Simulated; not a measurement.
What HF and r²SCAN cost for CH2BrLiSi

CH2BrLiSi has 6 atoms, and is taken here as neutral and with spin multiplicity 1. A run at the r²SCAN-D4/def2-SVP level (83 basis functions) finished in 6.3 s, on 1 thread of an Intel Xeon at 2.5 GHz (Skylake/Cascade Lake). Every run below took under ten seconds.

Neighbour distances include: Si–Br 2.29 Å, Si–C 1.74 Å, Li–C 1.89 Å, Si–H 1.45 Å. Single points, computed with an electronic-structure code. Each one ran with 1 thread of an Intel Xeon at 2.5 GHz (Skylake/Cascade Lake).

Method     Basis                    Energy (hartree)  Wall time  Notes
r²SCAN-D4  def2-SVP (83 functions)  −2909.95546       6.3 s      no search from other starts
HF         STO-3G (39 functions)    −2876.08879       1.1 s

No cost ratio is given, since the runs differ in settings. A busy host probably lengthened the run of r²SCAN-D4/def2-SVP.

The r²SCAN-D4/def2-SVP run was launched with:
    dft run input.yaml --threads 1 --pin off --max-ram 2610MiB --events-out events.jsonl --progress --plain --runs-dir runs

Each time is the wall time of a single run on a shared host, where other jobs can slow it. The program was a development build of December 2026, and later builds may differ in speed. Unless noted, its times include a search for a lower state from other starts. The results hold for the settings shown, and need not be converged.
